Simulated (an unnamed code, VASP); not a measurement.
# CaHI at 8 levels of theory: results, times and hardware

The system is a crystal of composition CaHI. A run at the G₀W₀@HSE06 level (6 atoms, 4×4×2 k mesh) needed 33 s in the unnamed code, on one NVIDIA H100 GPU and 2 threads of an AMD EPYC 7R13 (Zen 3).

Cell: 6 atoms, space group P4/nmm, edges of 4.071, 4.071 and 8.941 Å, angles of 90°, 24.70 Å³ per atom. Single points, run with the unnamed code. Settings: a 4×4×2 k mesh; no spin polarisation.

| Method | Basis | Gap (eV) | Pressure (GPa) | Largest force (eV/Å) | Wall time | Hardware | Notes |
| --- | --- | --- | --- | --- | --- | --- | --- |
| PBE | PAW, 420 eV | 3.31 | −1.0 | 0.910 | 5.1 s | 1 thread, Arm Neoverse V1 | also forces and stress |
| r²SCAN | PAW, 500 eV | 3.81 | −1.4 | 0.917 | 10 s | 1 thread, Intel Xeon Platinum 8259CL (Cascade Lake) | also forces and stress |
| HSE06 | PAW, 420 eV | 4.33 | −1.3 | 0.924 | 44 s | 1 × NVIDIA H100 + 2 threads, AMD EPYC 7R13 (Zen 3) | also forces, stress and bands on a path |
| PBE0 | PAW, 420 eV | 5.03 | −1.3 | 0.924 | 22 s | 1 × NVIDIA H100 + 2 threads, AMD EPYC 7R13 (Zen 3) | also forces, stress and bands on a path |
| G₀W₀@HSE06 | PAW, 420 eV | 5.40 | – | – | 33 s | 1 × NVIDIA H100 + 2 threads, AMD EPYC 7R13 (Zen 3) | 336 empty bands; screening to 100 eV; contour deformation |
| G₀W₀@PBEsol | PAW, 420 eV | 4.93 | – | – | 21 s | 1 × NVIDIA H100 + 2 threads, AMD EPYC 7R13 (Zen 3) | 745 empty bands; screening to 170 eV; contour deformation |

No ratio to PBE is drawn for the higher levels, since the runs differ in hardware and settings. The gap is 1.02 eV wider with HSE06 than with PBE. The 5.40 eV of G₀W₀@HSE06 is a quasiparticle gap; its starting point has 4.33 eV. The forces show that the atoms are well away from equilibrium.

The cell is the same as above. Single points, run with VASP 6.6.1. Settings: a 4×4×2 k mesh; no spin polarisation.

| Method | Basis | Gap (eV) | Pressure (GPa) | Largest force (eV/Å) | Hardware | Notes |
| --- | --- | --- | --- | --- | --- | --- |
| PBE | PAW (Ca_sv, H, I), 520 eV | 3.30 | −1.0 | 0.909 | 1 MPI rank, AMD EPYC 9R45 (Zen 5) | also forces and stress |
| r²SCAN | PAW (Ca_sv, H, I), 520 eV | 3.80 | −1.3 | 0.912 | 1 MPI rank, Intel Xeon Platinum 8481C (Sapphire Rapids) | also forces, stress and fields on a grid |
| PBE0 | PAW (Ca_sv, H, I), 520 eV | 5.04 | −1.3 | 0.918 | 4 MPI ranks, Intel Xeon 6975P-C (Granite Rapids) | PRECFOCK = Fast; also forces, stress and bands on a path |
| evGW₀@PBEsol | PAW (Ca_sv_GW, H_GW, I_GW), 500 eV | 5.28 | – | – | 4 MPI ranks, Intel Xeon Platinum 8488C (Sapphire Rapids) | 438 bands; screening to 120 eV; 4 iterations; PRECFOCK = Fast |

The gap is 1.74 eV wider with PBE0 than with PBE. The 5.28 eV of evGW₀@PBEsol is a quasiparticle gap; its starting point has 3.22 eV. The forces show that the atoms are well away from equilibrium.

The starting cell is the same as above. Relaxations of cell and atoms, run with the unnamed code. Settings: no spin polarisation.

| Method | Basis | k mesh | Relaxed volume (Å³/atom) | Gap (eV) | Wall time | Hardware |
| --- | --- | --- | --- | --- | --- | --- |
| PBE-D3(BJ) | PAW, 420 eV | 6×6×4 | 22.74 | 3.07 | 19 s | 2 threads, AMD EPYC 7R13 (Zen 3) |
| r²SCAN | PAW, 500 eV | 7×7×3 | 24.46 | 4.14 | 76 s | 2 threads, AMD EPYC 7R43 (Zen 3) |

No cost ratio is given, since the runs differ in hardware and settings.

The r²SCAN (unnamed code, relaxation) run was launched with `dft run input.yaml --threads 2 --pin off --max-ram 5632MiB --backend cpu --events-out ev --progress --plain --runs-dir out`.

Times are wall-clock times, each measured once on a host shared with other jobs, which makes it rough. Other jobs may have used the GPU too. The times of the unnamed code are those of a development build of December 2026. Gaps are read on the k mesh, which can miss the band edges. The results hold for the settings shown, and need not be converged.
